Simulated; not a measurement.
# What r²SCAN and CCSD(T) cost for C2H5BrGeSi

C2H5BrGeSi (SMILES [SiH3]C#[C][GeH2][Br]) has 10 atoms, and is taken here as neutral and with spin multiplicity 1. A run at the CCSD(T)/def2-SVP level (135 basis functions) took 18 s, on 4 threads of an Arm Neoverse V2.

Neighbour distances include: Ge–Br 2.33 Å, Ge–C 1.90 Å, Si–C 1.84 Å, C–C 1.24 Å. Single points, computed with an electronic-structure code. Each run used 4 threads of an Arm Neoverse V2.

| Method | Basis | Energy (hartree) | Correlation energy (hartree) | Wall time | Notes |
| --- | --- | --- | --- | --- | --- |
| MP2 | def2-TZVPP (270 functions) | −5016.35132 | −0.95060 | 7.2 s | 25 frozen orbitals |
| CCSD(T) | def2-SVP (135 functions) | −5015.49466 | −0.86642 | 18 s | 25 frozen orbitals |

No ratio is drawn from the two times, since the runs differ in settings.

Another geometry was used too. Neighbour distances include: Ge–Br 2.28 Å, Ge–C 1.90 Å, Si–C 1.86 Å, C–C 1.21 Å. Single point, run with an electronic-structure code. Settings: def2-SVP (135 functions); no search from other starts. r²SCAN-D4 took 1.6 s on 4 threads of an Arm Neoverse V2. Result: energy −5019.03695 hartree.

The CCSD(T)/def2-SVP run was launched with `dft run input.yaml --threads 4 --pin off --max-ram 7830MiB --events-out events.jsonl --progress --plain --runs-dir runs`.

Times are wall-clock times, each measured once on a host shared with other jobs, which makes it rough. The times of the program are those of a development build of December 2026. Unless noted, its times include a search for a lower state from other starts. Results belong to these settings; their convergence is not shown here.
